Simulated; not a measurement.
# Timings for MnCu2SbO4: PBE and r²SCAN

The system is a crystal of composition MnCu2SbO4. A run at the r²SCAN+rVV10 level (8 atoms, 9×9×3 k mesh) finished in 68 s, on 4 threads of an Arm Neoverse V1.

Cell: 8 atoms, space group P-3m1, edges of 3.375, 3.375 and 11.642 Å, angles of 90°, 90° and 120°, 14.35 Å³ per atom. Single points with forces and stress, computed with an electronic-structure code. Settings: a 9×9×3 k mesh; spin-polarised. Hardware for each run: 4 threads of an Arm Neoverse V1.

| Method | Basis | Gap (eV) | Pressure (GPa) | Largest force (eV/Å) | Net moment (μB) | Wall time | Notes |
| --- | --- | --- | --- | --- | --- | --- | --- |
| PBE | PAW, 420 eV | none | −1.3 | 0.553 | 4.03 | 14 s |  |
| r²SCAN+rVV10 | PAW, 500 eV | none | −5.9 | 0.247 | 4.01 | 68 s | also fields on a grid |

No cost ratio is given, since the runs differ in settings.

The r²SCAN+rVV10 run was launched with `dft run input.yaml --threads 4 --pin off --max-ram 11264MiB --backend cpu --events-out ev --progress --plain --runs-dir out`.

Times are wall-clock times, each measured once on a host shared with other jobs, which makes it rough. The times of the program are those of a development build of December 2026. With spin, its times can include a search for a lower state. Some runs may not have reached the lowest state. Results belong to these settings; their convergence is not shown here.
